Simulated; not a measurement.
InAlSiNH4: results and run times by method

InAlSiNH4 has 8 atoms, and is taken here with a charge of +1 and with spin multiplicity 1. A run at the r²SCAN-D4/def2-SVP level (96 basis functions) needed 1.9 s, on 1 thread of an Intel Xeon 6975P-C (Granite Rapids). Every run below took under ten seconds.

Neighbour distances include: In–N 2.59 Å, Al–Si 2.47 Å, Si–N 1.76 Å, Al–N 1.90 Å. Single points, run with an electronic-structure code. Each one ran with 1 thread of an Intel Xeon 6975P-C (Granite Rapids).

Method     Basis                    Energy (hartree)  HOMO–LUMO gap (eV)  Wall time  Notes
r²SCAN-D4  def2-SVP (96 functions)  −778.76181        3.29                1.9 s      no search from other starts; core potential
HF         STO-3G (54 functions)    −6263.41762       –                   0.78 s

No ratio is drawn from the two times, since the runs differ in settings.

The r²SCAN-D4/def2-SVP run was launched with:
    dft run input.yaml --threads 1 --pin off --max-ram 2610MiB --events-out events.jsonl --progress --plain --runs-dir runs

Times are wall-clock times, each measured once on a host shared with other jobs, which makes it rough. The times of the program are those of a development build of December 2026. Unless noted, its times include a search for a lower state from other starts. Results belong to these settings; their convergence is not shown here.
